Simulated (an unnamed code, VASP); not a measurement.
# The cost of calculations on Cs2GeBr4

The system is a crystal of composition Cs2GeBr4. A relaxation of cell and atoms at the r²SCAN+rVV10 level (7 atoms, 4×4×6 k mesh) finished in 88 min in VASP, with 1 MPI rank on an AMD EPYC (Zen 5).

Starting cell: 7 atoms, space group P4/mmm, edges of 8.172, 8.172 and 4.551 Å, angles of 90°, 43.42 Å³ per atom. Relaxation of cell and atoms, run with VASP 6.6.1. Settings: plane waves to 550 eV with PAW (Br, Cs_sv, Ge_d); a 4×4×6 k mesh; no spin polarisation. r²SCAN+rVV10 took 88 min with 1 MPI rank on an AMD EPYC (Zen 5). Result: relaxed volume 43.50 Å³/atom, gap 0.80 eV.

The time of r²SCAN+rVV10 includes a first relaxation with PBE, which took 26 min.

Starting cell: 7 atoms, space group P1, edges of 8.265, 8.045 and 4.545 Å, angles of 90.6°, 90.4° and 90.9°, 43.16 Å³ per atom. Relaxation of cell and atoms, run with the unnamed code. Further output: fields on a grid. Settings: plane waves to 420 eV with PAW; a 2×2×4 k mesh; no spin polarisation; PBEsol. Result: relaxed volume 48.25 Å³/atom, gap 3.19 eV.

Each step of the r²SCAN+rVV10 run was launched with `mpirun -np 1 vasp_std > vasp.out`.

Each time is the wall time of a single run on a shared host, where other jobs can slow it. Gaps are read on the k mesh, which can miss the band edges. The results hold for the settings shown, and need not be converged.
